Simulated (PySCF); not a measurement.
# How long does PBE0 take for C5H6O3?

C5H6O3 (SMILES C=COC=CC(=O)O) has 14 atoms, and is taken here as neutral and with spin multiplicity 1. An NMR calculation at the PBE0/pcSseg-1 level (166 basis functions) took 37 s in PySCF, on 1 thread of an Intel Xeon Platinum 8259CL (Cascade Lake).

Neighbour distances: C–O 1.21 to 1.36 Å, C–C 1.32 to 1.46 Å, O–H 0.97 Å, C–H 1.07 to 1.09 Å. NMR calculations with field gradients, run with PySCF 2.14.0 (with in-house routines). Settings: density fitting.
- BHandHLYP (6-31++G**, 180 functions): 20 s on 1 thread of an Arm Neoverse V2; mean C shielding 67.8 ppm, mean H shielding 26.24 ppm, HOMO–LUMO gap 7.72 eV
- PBE0 (pcSseg-1, 166 functions; also fields on a grid): 37 s on 1 thread of an Intel Xeon Platinum 8259CL (Cascade Lake); mean C shielding 48.5 ppm, mean H shielding 26.00 ppm, HOMO–LUMO gap 5.78 eV

No cost ratio is given, since the runs differ in hardware and settings.

Times are wall-clock times, each measured once on a host shared with other jobs, which makes it rough. The results hold for the settings shown, and need not be converged.
